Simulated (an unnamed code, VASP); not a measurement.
Timings for LaPd3: PBE and r²SCAN

The system is a crystal of composition LaPd3. A run at the r²SCAN level (4 atoms, 9×9×9 k mesh) took 8.4 min in VASP, with 1 MPI rank on an AMD EPYC (Zen 5).

Starting cell: 4 atoms, space group I4/mmm, edges of 5.187 Å, angles of 131.3°, 131.3° and 71.3°, 19.27 Å³ per atom. Relaxation of cell and atoms, computed with the unnamed code. Settings: plane waves to 420 eV with PAW; a 12×12×12 k mesh; no spin polarisation; PBE. Result: relaxed volume 19.26 Å³/atom, no gap.

Another cell: 4 atoms, space group I4/mmm, edges of 4.186, 4.186 and 5.224 Å, angles of 66.4°, 66.4° and 90°, 18.86 Å³ per atom. Single point with forces and stress, computed with VASP 6.6.1. Settings: plane waves to 550 eV with PAW (La, Pd); a 9×9×9 k mesh; no spin polarisation. r²SCAN took 8.4 min with 1 MPI rank on an AMD EPYC (Zen 5). Result: no gap, pressure 0.2 GPa.

The time of r²SCAN includes a first step with PBE, which took 2.2 min.

Each step of the r²SCAN run was launched with:
    mpirun -np 1 vasp_std > vasp.out

Each time is the wall time of a single run on a shared host, where other jobs can slow it. Results belong to these settings; their convergence is not shown here.
